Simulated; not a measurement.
# SnNH5O at 3 levels of theory: results, times and hardware

SnNH5O (SMILES [NH3+][SnH-][OH]) has 8 atoms, and is taken here as neutral and with spin multiplicity 1. A run at the CCSD(T)/def2-TZVP level (142 basis functions) took 63 s, on 1 thread of an Arm Neoverse V2. Every run below took under five minutes.

Neighbour distances include: Sn–O 2.08 Å, Sn–N 2.45 Å, Sn–H 1.82 Å, O–H 0.97 Å. Single points, computed with an electronic-structure code. Settings: core potential. Each one ran with 1 thread of an Arm Neoverse V2.
- PBE0 (def2-TZVPD, 178 functions; also forces): 8.1 s; energy −347.23131 hartree, HOMO–LUMO gap 5.15 eV, dipole 3.64 D
- CCSD(T) (def2-TZVP, 142 functions; 6 frozen orbitals): 63 s; energy −346.47631 hartree, correlation energy −0.82434 hartree

No ratio is drawn from the two times, since the runs differ in settings.

Another geometry was used too. Neighbour distances include: Sn–O 2.06 Å, Sn–N 2.58 Å, Sn–H 1.91 Å, O–H 0.95 Å. Single point, computed with an electronic-structure code. Settings: def2-SVP (79 functions); no search from other starts; core potential. r²SCAN-D4 took 2.2 s on 1 thread of an Arm Neoverse V2. Result: energy −347.20035 hartree.

The CCSD(T)/def2-TZVP run was launched with `dft run input.yaml --threads 1 --pin off --max-ram 2610MiB --events-out events.jsonl --progress --plain --runs-dir runs`.

Times are wall-clock times, each measured once on a host shared with other jobs, which makes it rough. The times of the program are those of a development build of December 2026. Unless noted, its times include a search for a lower state from other starts. Results belong to these settings; their convergence is not shown here.
